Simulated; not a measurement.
# Timings for SiNH2OF2: wPBEh and r²SCAN0

SiNH2OF2 has 7 atoms, and is taken here with a charge of +1 and with spin multiplicity 1. A run at the r²SCAN0/6-31++G** level (106 basis functions) needed 3.0 s, on 4 threads of an Arm Neoverse V1. Every run below took under ten seconds.

Neighbour distances: Si–F 1.58 Å, Si–O 1.61 Å, Si–N 1.70 Å, N–H 1.01 Å. Single points, computed with an electronic-structure code. Hardware for each run: 4 threads of an Arm Neoverse V1.
- wPBEh (def2-mTZVP, 109 functions; also forces): 1.8 s; energy −619.76812 hartree
- r²SCAN0 (6-31++G**, 106 functions): 3.0 s; energy −619.80109 hartree

No cost ratio is given, since the runs differ in settings.

The r²SCAN0/6-31++G** run was launched with `dft run in.yaml --threads 4 --pin off --events-out ev --progress --plain --max-ram 10444MiB`.

Times are wall-clock times, each measured once on a host shared with other jobs, which makes it rough. The program was a development build of December 2026, and later builds may differ in speed. Unless noted, its times include a search for a lower state from other starts. The results hold for the settings shown, and need not be converged.
